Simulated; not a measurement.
# The cost of calculations on C5H9BOSi

C5H9BOSi (SMILES COC1=CC=C([SiH3])B1) has 17 atoms, and is taken here as neutral and with spin multiplicity 1. A run at the r²SCAN-D4/def2-SVP level (161 basis functions) took 4.5 s, on 2 threads of an Arm Neoverse V1. Every run below took under ten seconds.

Neighbour distances include: Si–C 1.87 Å, C–O 1.35 to 1.41 Å, C–C 1.35 to 1.47 Å, B–C 1.56 to 1.60 Å. Single points, run with an electronic-structure code. Hardware for each run: 2 threads of an Arm Neoverse V1.
- r²SCAN-D4 (def2-SVP, 161 functions; no search from other starts): 4.5 s; energy −584.92569 hartree, HOMO–LUMO gap 1.54 eV
- HF (STO-3G, 53 functions): 0.40 s; energy −576.02457 hartree

No ratio is drawn from the two times, since the runs differ in settings.

The r²SCAN-D4/def2-SVP run was launched with `dft run input.yaml --threads 2 --pin off --max-ram 5220MiB --events-out events.jsonl --progress --plain --runs-dir runs`.

Each time is the wall time of a single run on a shared host, where other jobs can slow it. The times of the program are those of a development build of December 2026. Unless noted, its times include a search for a lower state from other starts. The results hold for the settings shown, and need not be converged.
